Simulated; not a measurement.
# How long does PBE0 take for Sn31PH44?

Sn31PH44 has 76 atoms, and is taken here as neutral and with spin multiplicity 2. A run at the PBE0-D4/def2-SVP level (1044 basis functions) took 44 s, on one NVIDIA H100 GPU and 11 threads of an AMD EPYC 7R13 (Zen 3), building on an earlier run. Every run below took under a minute.

Neighbour distances: Sn–Sn 2.79 to 2.84 Å, Sn–P 2.53 to 2.55 Å, Sn–H 1.72 to 1.73 Å. Single points, computed with an electronic-structure code. Settings: def2-SVP (1044 functions); unrestricted; no search from other starts; density fitting; core potential; started from an earlier run. Each run used one NVIDIA H100 GPU and 11 threads of an AMD EPYC 7R13 (Zen 3).
- PBE-D4: 14 s; energy −7011.34716 hartree
- B97M-V (also forces): 28 s; energy −7011.39754 hartree, dipole 1.05 D
- r²SCAN-D4: 18 s; energy −7014.03272 hartree
- PBE0-D4 (also forces): 44 s; energy −7011.76082 hartree, dipole 1.19 D

No ratio to PBE-D4 is drawn for B97M-V, r²SCAN-D4 or PBE0-D4, because of different settings or a start from an earlier run.

The PBE0-D4 run was launched with `dft run in.yaml --threads 11 --pin off --events-out ev --progress --plain --max-ram 174080MiB --backend cuda --devices 0, --max-vram 75GiB`.

Times are wall-clock times, each measured once on a shared host, where other jobs can slow it. The times of the program are those of a development build of December 2026. Results belong to these settings; their convergence is not shown here.
